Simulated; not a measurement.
# Timings for C6H6N2: r²SCAN, CCSD(T) and more

C6H6N2 (SMILES C#Cc1cccn1N) has 14 atoms, and is taken here as neutral and with spin multiplicity 1. A run at the CCSD(T)/def2-SVP level (142 basis functions) needed 78 s, on 2 threads of an Intel Xeon at 2.5 GHz (Skylake/Cascade Lake). Every run below took under five minutes.

Neighbour distances include: N–N 1.38 Å, C–N 1.36 to 1.38 Å, C–C 1.22 to 1.41 Å, N–H 1.02 Å. Single points, run with an electronic-structure code. Each one ran with 2 threads of an Intel Xeon at 2.5 GHz (Skylake/Cascade Lake).
- MP2 (def2-TZVPP, 332 functions; 8 frozen orbitals): 37 s; energy −340.95585 hartree, correlation energy −1.34822 hartree
- CCSD(T) (def2-SVP, 142 functions; 8 frozen orbitals): 78 s; energy −340.42407 hartree, correlation energy −1.19378 hartree

No ratio is drawn from the two times, since the runs differ in settings.

Another geometry was used too. Neighbour distances include: N–N 1.39 Å, C–N 1.35 to 1.37 Å, C–C 1.20 to 1.40 Å, N–H 1.02 Å. Single point, computed with an electronic-structure code. Settings: def2-SVP (142 functions); no search from other starts. r²SCAN-D4 took 5.4 s on 2 threads of an Intel Xeon at 2.5 GHz (Skylake/Cascade Lake). Result: energy −341.19390 hartree, HOMO–LUMO gap 4.30 eV.

The CCSD(T)/def2-SVP run was launched with `dft run input.yaml --threads 2 --pin off --max-ram 5220MiB --events-out events.jsonl --progress --plain --runs-dir runs`.

Each time is the wall time of a single run on a host shared with other jobs, which makes it rough. The program was a development build of December 2026, and later builds may differ in speed. Unless noted, its times include a search for a lower state from other starts. The results hold for the settings shown, and need not be converged.
